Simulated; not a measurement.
# Timings for C4H8O2S2: HF and r²SCAN

C4H8O2S2 (SMILES O=S1CCCS(=O)C1) has 16 atoms, and is taken here as neutral and with spin multiplicity 1. A run at the r²SCAN-D4/def2-SVP level (160 basis functions) took 2.6 s, on 4 threads of an Arm Neoverse V1. Every run below took under ten seconds.

Neighbour distances: S–O 1.46 Å, C–S 1.85 to 1.86 Å, C–C 1.52 Å, C–H 1.09 Å. Single points, run with an electronic-structure code. Each one ran with 4 threads of an Arm Neoverse V1.
- r²SCAN-D4 (def2-SVP, 160 functions; no search from other starts): 2.6 s; energy −1103.26496 hartree
- HF (STO-3G, 56 functions): 0.26 s; energy −1087.98252 hartree

No ratio is drawn from the two times, since the runs differ in settings.

The r²SCAN-D4/def2-SVP run was launched with `dft run input.yaml --threads 4 --pin off --max-ram 7830MiB --events-out events.jsonl --progress --plain --runs-dir runs`.

Times are wall-clock times, each measured once on a shared host, where other jobs can slow it. The times of the program are those of a development build of December 2026. Unless noted, its times include a search for a lower state from other starts. Results belong to these settings; their convergence is not shown here.
